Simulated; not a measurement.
# Timings for YbOs: PBE, HSE06 and more

The system is a crystal of composition YbOs. A run at the HSE06 level (2 atoms, 6×6×6 k mesh) needed 64 s, on 2 threads of an Arm Neoverse V2. Every run below took under five minutes.

Cell: 2 atoms, space group Pm-3m, edges of 3.355 Å, angles of 90°, 18.87 Å³ per atom. Single points with forces and stress, computed with an electronic-structure code. Settings: no spin polarisation. Hardware for each run: 2 threads of an Arm Neoverse V2.
- PBE (plane waves to 420 eV with PAW; 10×10×10 mesh): 1.7 s; no gap, pressure 0.0 GPa
- r²SCAN (plane waves to 500 eV with PAW; 10×10×10 mesh; also populations and fields on a grid): 6.6 s; no gap, pressure −3.1 GPa
- HSE06 (plane waves to 420 eV with PAW; 6×6×6 mesh; also populations and fields on a grid): 64 s; no gap, pressure −0.2 GPa

No ratio to PBE is drawn for r²SCAN or HSE06, since the runs differ in settings.

The HSE06 run was launched with `dft run input.yaml --threads 2 --pin off --max-ram 2662MiB --backend cpu --events-out ev --progress --plain --runs-dir out`.

Times are wall-clock times, each measured once on a shared host, where other jobs can slow it. The program was a development build of December 2026, and later builds may differ in speed. Results belong to these settings; their convergence is not shown here.
